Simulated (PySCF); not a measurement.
# The cost of calculations on C3H10AsBO2

C3H10AsBO2 (SMILES COB(C[AsH2])OC) has 17 atoms, and is taken here as neutral and with spin multiplicity 1. An NMR calculation at the PBE0/pcSseg-1 level (193 basis functions) took 68 s in PySCF, on 1 thread of an Arm Neoverse N1. Every run below took under five minutes.

Neighbour distances include: C–As 1.98 Å, C–O 1.40 to 1.41 Å, B–O 1.36 Å, B–C 1.59 Å. NMR calculation with field gradients and fields on a grid, computed with PySCF 2.14.0 (with in-house routines). Settings: pcSseg-1 (193 functions); density fitting. PBE0 took 68 s on 1 thread of an Arm Neoverse N1. Result: mean C shielding 151.2 ppm, mean H shielding 28.57 ppm, HOMO–LUMO gap 7.69 eV.

Neighbour distances include: C–As 1.98 Å, C–O 1.40 to 1.41 Å, B–O 1.36 Å, B–C 1.59 Å. NMR calculation, run with PySCF 2.14.0 (with in-house routines). Settings: pcSseg-1 (193 functions); density fitting. CAM-B3LYP took 39 s on 1 thread of an Arm Neoverse V1. Result: mean C shielding 149.0 ppm, mean H shielding 28.71 ppm, HOMO–LUMO gap 9.89 eV.

Times are wall-clock times, each measured once on a shared host, where other jobs can slow it. Results belong to these settings; their convergence is not shown here.
